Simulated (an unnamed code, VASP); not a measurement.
What r²SCAN cost for NaSe

The system is a crystal of composition NaSe. A relaxation of cell and atoms at the r²SCAN+rVV10 level (8 atoms, 4×4×4 k mesh) took 40 min in VASP, with 1 MPI rank on an Intel Xeon.

Starting cell: 8 atoms, space group P2_13, edges of 5.621 Å, angles of 90°, 22.20 Å³ per atom. Relaxation of cell and atoms, run with VASP 6.6.1. Settings: plane waves to 550 eV with PAW (Na_pv, Se); a 4×4×4 k mesh; no spin polarisation. r²SCAN+rVV10 took 40 min with 1 MPI rank on an Intel Xeon. Result: relaxed volume 22.32 Å³/atom, no gap.

The time of r²SCAN+rVV10 includes a first relaxation with PBE, which took 4.7 min.

Starting cell: 8 atoms, space group P1, edges of 5.654, 5.598 and 5.707 Å, angles of 90.4°, 90.2° and 90.5°, 22.58 Å³ per atom. Relaxation of cell and atoms, run with the unnamed code. Settings: plane waves to 420 eV with PAW; a 4×4×4 k mesh; no spin polarisation; PBEsol. Result: relaxed volume 23.69 Å³/atom, gap 0.82 eV.

Each step of the r²SCAN+rVV10 run was launched with:
    mpirun -np 1 vasp_std > vasp.out

Each time is the wall time of a single run on a host shared with other jobs, which makes it rough. Gaps are read on the k mesh, which can miss the band edges. Results belong to these settings; their convergence is not shown here.
